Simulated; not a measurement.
# Timings for WAl5: PBE and r²SCAN

The system is a crystal of composition WAl5. A relaxation of cell and atoms at the r²SCAN level (6 atoms, 12×12×10 k mesh) finished in 1.8 min, on 1 thread of a virtual AMD Turin (Zen 5). Every run below took under five minutes.

Starting cell: 6 atoms, space group P6/mmm, edges of 5.127, 5.127 and 4.118 Å, angles of 90°, 90° and 120°, 15.62 Å³ per atom. Relaxations of cell and atoms, run with an electronic-structure code. Settings: no spin polarisation.

| Method | Basis | k mesh | Relaxed volume (Å³/atom) | Gap (eV) | Wall time | Hardware |
| --- | --- | --- | --- | --- | --- | --- |
| PBE | PAW, 420 eV | 6×6×4 | 16.20 | none | 28 s | 1 thread, Intel Xeon Platinum 8259CL (Cascade Lake) |
| r²SCAN | PAW, 500 eV | 12×12×10 | 15.87 | none | 1.8 min | 1 thread, virtual AMD Turin (Zen 5) |

No ratio is drawn from the two times, since the runs differ in hardware and settings.

The r²SCAN run was launched with `dft run input.yaml --threads 1 --pin off --max-ram 3072MiB --backend cpu --events-out ev --progress --plain --runs-dir out`.

Each time is the wall time of a single run on a host shared with other jobs, which makes it rough. The program was a development build of December 2026, and later builds may differ in speed. Results belong to these settings; their convergence is not shown here.
